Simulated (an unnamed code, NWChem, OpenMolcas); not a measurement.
# Timings for SiAsNH6: PBE, CCSD(T) and more

SiAsNH6 has 9 atoms, and is taken here with a charge of +1 and with spin multiplicity 2. A run at the CCSD(T)/def2-SVP level (94 basis functions) finished in 40 s in the unnamed code, on 1 thread of an AMD EPYC 9R45 (Zen 5).

Neighbour distances include: Si–As 2.37 Å, As–N 1.86 Å, As–H 1.54 Å, Si–H 1.48 to 1.49 Å. Single points, run with the unnamed code. Settings: def2-SVP (94 functions); unrestricted. Hardware for each run: 1 thread of an AMD EPYC 9R45 (Zen 5).

| Method | Energy (hartree) | Correlation energy (hartree) | Wall time | Notes |
| --- | --- | --- | --- | --- |
| BLYP | −2582.99263 | – | 6.9 s |  |
| PBE | −2582.41540 | – | 6.9 s |  |
| r²SCAN | −2582.90915 | – | 10 s |  |
| HF | −2580.34111 | – | 3.9 s |  |
| B3LYP | −2583.03758 | – | 6.9 s |  |
| HSE06 | −2582.50213 | – | 8.4 s |  |
| PBE0 | −2582.50965 | – | 7.8 s |  |
| PBE-QIDH | −2582.04875 | – | 13 s | 15 frozen orbitals |
| MP2 | −2580.83023 | −0.48911 | 3.3 s | 15 frozen orbitals |
| RPA@PBE | −2581.13636 | −0.85135 | 14 s | 15 frozen orbitals |
| CCSD(T) | −2580.88797 | −0.54686 | 40 s | 15 frozen orbitals |

No ratio to PBE is drawn for the higher levels, because of different settings or searches for a lower state. MP2 gives 89 % of the correlation energy of CCSD(T).

The geometry is the same as above. Single points, run with OpenMolcas 26.06. Settings: def2-SVP (94 functions); unrestricted. Each one ran with 1 thread of an Intel Xeon Platinum 8259CL (Cascade Lake).

| Method | Energy (hartree) |
| --- | --- |
| PBE | −2582.41540 |
| r²SCAN | −2582.90923 |
| HF | −2580.34111 |
| B3LYP | −2583.03758 |

The geometry is the same as above. Single points, computed with NWChem 7.3.0. Settings: def2-SVP (94 functions); unrestricted. Each one ran with 1 thread of an Intel Xeon Platinum 8488C (Sapphire Rapids).

| Method | Energy (hartree) | Correlation energy (hartree) | Notes |
| --- | --- | --- | --- |
| SVWN5 | −2578.04176 | – |  |
| HF | −2580.34111 | – |  |
| B3LYP | −2583.03758 | – |  |
| MP2 | −2580.83023 | −0.48911 | 15 frozen orbitals |

The CCSD(T) run was launched with `dft run input.yaml --threads 1 --pin off --max-ram 3480MiB --events-out events.jsonl --progress --plain --runs-dir runs`.

Times are wall-clock times, each measured once on a shared host, where other jobs can slow it. The times of the unnamed code are those of a development build of December 2026. Unless noted, its times include a search for a lower state from other starts. The results hold for the settings shown, and need not be converged.
